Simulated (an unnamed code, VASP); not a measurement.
# The cost of calculations on AgTlS2

The system is a crystal of composition AgTlS2. A run at the HSE06 level (4 atoms, 6×6×4 k mesh) took 6.1 min in the unnamed code, on 2 threads of an Arm Neoverse N1.

Cell: 4 atoms, space group P3m1, edges of 4.193, 4.193 and 6.810 Å, angles of 90°, 90° and 120°, 25.93 Å³ per atom. Single points with forces and stress, run with the unnamed code. Settings: a 6×6×4 k mesh; no spin polarisation.

| Method | Basis | Gap (eV) | Pressure (GPa) | Largest force (eV/Å) | Wall time | Hardware | Notes |
| --- | --- | --- | --- | --- | --- | --- | --- |
| PBE | PAW, 420 eV | none | 1.5 | 0.196 | 2.8 s | 4 threads, Arm Neoverse N1 |  |
| r²SCAN | PAW, 500 eV | none | 0.0 | 0.004 | 14 s | 2 threads, Arm Neoverse N1 |  |
| HSE06 | PAW, 420 eV | none | −0.2 | 0.525 | 6.1 min | 2 threads, Arm Neoverse N1 | also bands on a path and fields on a grid |
| PBE0 | PAW, 420 eV | none | −0.4 | 0.625 | 5.3 min | 2 threads, Arm Neoverse N1 |  |

No ratio to PBE is drawn for r²SCAN, HSE06 or PBE0, since the runs differ in hardware or settings.

Starting cell: 4 atoms, space group P3m1, edges of 4.235, 4.235 and 6.870 Å, angles of 90°, 90° and 120°, 26.68 Å³ per atom. Relaxations of cell and atoms, computed with VASP 6.6.1. Settings: a 6×6×4 k mesh; no spin polarisation.

| Method | Basis | Relaxed volume (Å³/atom) | Gap (eV) |
| --- | --- | --- | --- |
| LDA | PAW (Ag, S, Tl_d), 500 eV | 24.16 | none |
| r²SCAN | PAW (Ag, S, Tl_d), 550 eV | 25.87 | none |

r²SCAN includes a first relaxation with PBE.

Starting cell: 4 atoms, space group P3m1, edges of 4.193, 4.193 and 6.810 Å, angles of 90°, 90° and 120°, 25.93 Å³ per atom. Relaxation of cell and atoms, run with the unnamed code. Settings: plane waves to 420 eV with PAW; a 6×6×2 k mesh; no spin polarisation. HSE06 took 12 min on 2 threads of an Arm Neoverse N1. Result: relaxed volume 26.00 Å³/atom, no gap.

The HSE06 (single point) run was launched with `dft run input.yaml --threads 2 --pin off --max-ram 2211MiB --backend cpu --events-out ev --progress --plain --runs-dir out`.

Times are wall-clock times, each measured once on a shared host, where other jobs can slow it. The times of the unnamed code are those of a development build of December 2026. The 6×6×2 mesh is coarse, and a denser one would cost more. Results belong to these settings; their convergence is not shown here.
